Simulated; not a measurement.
How long does r²SCAN take for GaSnGeH3O?

GaSnGeH3O has 7 atoms, and is taken here as neutral and with spin multiplicity 1. A run at the r²SCAN-D4/def2-SVP level (119 basis functions) took 2.8 s, on 2 threads of an Arm Neoverse V1. Every run below took under ten seconds.

Neighbour distances include: Sn–Ge 2.65 Å, Sn–O 2.02 Å, Ga–O 1.78 Å, Sn–H 1.93 Å. Single points, run with an electronic-structure code. Each one ran with 2 threads of an Arm Neoverse V1.

Method     Basis                     Energy (hartree)  Wall time  Notes
r²SCAN-D4  def2-SVP (119 functions)  −4292.65006       2.8 s      no search from other starts; core potential
HF         STO-3G (71 functions)     −9991.41024       7.2 s

No ratio is drawn from the two times, since the runs differ in settings.

The r²SCAN-D4/def2-SVP run was launched with:
    dft run input.yaml --threads 2 --pin off --max-ram 4350MiB --events-out events.jsonl --progress --plain --runs-dir runs

Each time is the wall time of a single run on a host shared with other jobs, which makes it rough. The program was a development build of December 2026, and later builds may differ in speed. Unless noted, its times include a search for a lower state from other starts. The results hold for the settings shown, and need not be converged.
